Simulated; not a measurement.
# How long does MP2 take for HClF?

HClF has 3 atoms, and is taken here as neutral and with spin multiplicity 2. A run at the MP2/aug-cc-pVTZ level (113 basis functions) needed 8.2 s, on 1 thread of an Arm Neoverse V1. Every run below took under ten seconds.

No bond of normal length joins F, Cl and H, which come within 2.04 Å. Single point with forces, run with an electronic-structure code. Settings: def2-SVPD (58 functions); unrestricted. PBE0-D4 took 2.8 s on 1 thread of an Arm Neoverse V2. Result: energy −559.97856 hartree, dipole 3.31 D.

Another geometry was used too. No bond of normal length joins Cl, H and F, which come within 1.18 Å. Single point with forces, computed with an electronic-structure code. Settings: aug-cc-pVTZ (113 functions); unrestricted. MP2 took 8.2 s on 1 thread of an Arm Neoverse V1. Result: energy −559.95241 hartree, correlation energy −0.46097 hartree.

The MP2/aug-cc-pVTZ run was launched with `dft run input.yaml --threads 1 --pin off --max-ram 2560MiB --backend cpu --events-out ev --progress --plain --runs-dir out`.

Each time is the wall time of a single run on a host shared with other jobs, which makes it rough. The program was a development build of December 2026, and later builds may differ in speed. Unless noted, its times include a search for a lower state from other starts. Results belong to these settings; their convergence is not shown here.
